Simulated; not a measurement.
# What HF and r²SCAN cost for CH2BFO

CH2BFO has 6 atoms, and is taken here with a charge of +1 and with spin multiplicity 2. A run at the r²SCAN-D4/def2-SVP level (66 basis functions) needed 2.9 s, on 1 thread of an Arm Neoverse V1. Every run below took under ten seconds.

Neighbour distances: C–O 1.14 Å, B–F 1.24 Å, C–H 1.09 Å, B–H 1.22 Å. No bond of normal length joins CHO and BHF, which come within 1.77 Å. Single points, run with an electronic-structure code. Settings: unrestricted. Each run used 1 thread of an Arm Neoverse V1.

| Method | Basis | Energy (hartree) | Wall time | Notes |
| --- | --- | --- | --- | --- |
| r²SCAN-D4 | def2-SVP (66 functions) | −238.52586 | 2.9 s | no search from other starts |
| HF | STO-3G (22 functions) | −234.46466 | 0.24 s |  |

No ratio is drawn from the two times, since the runs differ in settings.

The r²SCAN-D4/def2-SVP run was launched with `dft run input.yaml --threads 1 --pin off --max-ram 2610MiB --events-out events.jsonl --progress --plain --runs-dir runs`.

Each time is the wall time of a single run on a host shared with other jobs, which makes it rough. The times of the program are those of a development build of December 2026. Unless noted, its times include a search for a lower state from other starts. The results hold for the settings shown, and need not be converged.
